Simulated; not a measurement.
# GaAlSbNH4 at 2 levels of theory: results, times and hardware

GaAlSbNH4 has 8 atoms, and is taken here as neutral and with spin multiplicity 1. A run at the r²SCAN-D4/def2-SVP level (110 basis functions) took 3.6 s, on 2 threads of an Arm Neoverse V2. Every run below took under ten seconds.

Neighbour distances include: Al–Sb 3.06 Å, Sb–N 2.05 Å, Ga–Al 2.81 Å, Ga–N 2.16 Å. Single points, run with an electronic-structure code. Each one ran with 2 threads of an Arm Neoverse V2.

| Method | Basis | Energy (hartree) | Wall time | Notes |
| --- | --- | --- | --- | --- |
| r²SCAN-D4 | def2-SVP (110 functions) | −2464.31521 | 3.6 s | no search from other starts; core potential |
| HF | STO-3G (63 functions) | −8447.21680 | 4.5 s |  |

No cost ratio is given, since the runs differ in settings.

The r²SCAN-D4/def2-SVP run was launched with `dft run input.yaml --threads 2 --pin off --max-ram 4350MiB --events-out events.jsonl --progress --plain --runs-dir runs`.

Each time is the wall time of a single run on a shared host, where other jobs can slow it. The program was a development build of December 2026, and later builds may differ in speed. Unless noted, its times include a search for a lower state from other starts. The results hold for the settings shown, and need not be converged.
